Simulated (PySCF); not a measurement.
# Timings for C4H8O3: OLYP and B3LYP

C4H8O3 (SMILES COC1COCO1) has 15 atoms, and is taken here as neutral and with spin multiplicity 1. An NMR calculation at the B3LYP/pcSseg-1 level (159 basis functions) finished in 17 s in PySCF, on 1 thread of an Arm Neoverse V1. Every run below took under a minute.

Neighbour distances: C–O 1.39 to 1.41 Å, C–C 1.55 Å, C–H 1.09 to 1.11 Å. NMR calculation with field gradients, run with PySCF 2.14.0 (with in-house routines). Settings: pcSseg-1 (159 functions); density fitting; continuum solvent, benzene. B3LYP took 17 s on 1 thread of an Arm Neoverse V1. Result: mean C shielding 95.7 ppm, mean H shielding 27.42 ppm, HOMO–LUMO gap 8.72 eV.

Another geometry was used too. Neighbour distances: C–O 1.40 to 1.42 Å, C–C 1.55 Å, C–H 1.09 to 1.11 Å. NMR calculation, run with PySCF 2.14.0 (with in-house routines). Settings: pcSseg-1 (159 functions); density fitting. OLYP took 26 s on 1 thread of an Arm Neoverse V1. Result: mean C shielding 97.4 ppm, mean H shielding 27.06 ppm, HOMO–LUMO gap 6.05 eV.

Each time is the wall time of a single run on a shared host, where other jobs can slow it. The results hold for the settings shown, and need not be converged.
